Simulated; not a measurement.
# What PBE and CCSD(T) cost for C2H4OS

C2H4OS has 8 atoms, and is taken here as neutral and with spin multiplicity 1. A run at the CCSD(T)/def2-TZVPP level (191 basis functions) finished in 70 s, on 2 threads of an Arm Neoverse V2.

Neighbour distances: C–S 1.71 Å, C–O 1.30 to 1.43 Å, S–H 1.36 Å, C–H 1.09 Å. Single points, computed with an electronic-structure code. Settings: def2-TZVPP (191 functions). Hardware for each run: 2 threads of an Arm Neoverse V2.
- PBE-D4: 2.2 s; energy −551.66769 hartree
- r²SCAN-D4: 4.5 s; energy −551.90174 hartree
- B3LYP-D4: 3.3 s; energy −552.04309 hartree
- PBE0-D4: 3.0 s; energy −551.69968 hartree, HOMO–LUMO gap 5.38 eV
- ωB97M-V: 9.5 s; energy −551.92970 hartree
- CCSD(T) (8 frozen orbitals): 70 s; energy −551.23703 hartree, correlation energy −0.80375 hartree

On like hardware and at like settings, r²SCAN-D4 took about 2.0 times as long as PBE-D4, ωB97M-V about 4.3 times and CCSD(T) about 32 times.

The CCSD(T) run was launched with `dft run in.yaml --threads 2 --pin off --events-out ev --progress --plain --max-ram 4352MiB`.

Each time is the wall time of a single run on a shared host, where other jobs can slow it. The program was a development build of December 2026, and later builds may differ in speed. Unless noted, its times include a search for a lower state from other starts. The results hold for the settings shown, and need not be converged.
